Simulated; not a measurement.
# BSi3H6Cl at 2 levels of theory: results, times and hardware

BSi3H6Cl (SMILES B1[SiH-][Cl+][SiH2][SiH2]1) has 11 atoms, and is taken here as neutral and with spin multiplicity 1. A run at the r²SCAN-D4/def2-SVP level (116 basis functions) needed 2.4 s, on 2 threads of an Intel Xeon Platinum 8259CL (Cascade Lake). Every run below took under ten seconds.

Neighbour distances include: Si–Cl 2.14 to 2.57 Å, Si–Si 2.33 Å, B–Si 1.83 to 1.95 Å, Si–H 1.46 to 1.50 Å. Single points, computed with an electronic-structure code. Each run used 2 threads of an Intel Xeon Platinum 8259CL (Cascade Lake).
- r²SCAN-D4 (def2-SVP, 116 functions; no search from other starts): 2.4 s; energy −1356.52047 hartree, HOMO–LUMO gap 2.72 eV
- HF (STO-3G, 47 functions): 0.38 s; energy −1339.19078 hartree

No ratio is drawn from the two times, since the runs differ in settings.

The r²SCAN-D4/def2-SVP run was launched with `dft run input.yaml --threads 2 --pin off --max-ram 4350MiB --events-out events.jsonl --progress --plain --runs-dir runs`.

Each time is the wall time of a single run on a host shared with other jobs, which makes it rough. The program was a development build of December 2026, and later builds may differ in speed. Unless noted, its times include a search for a lower state from other starts. Results belong to these settings; their convergence is not shown here.
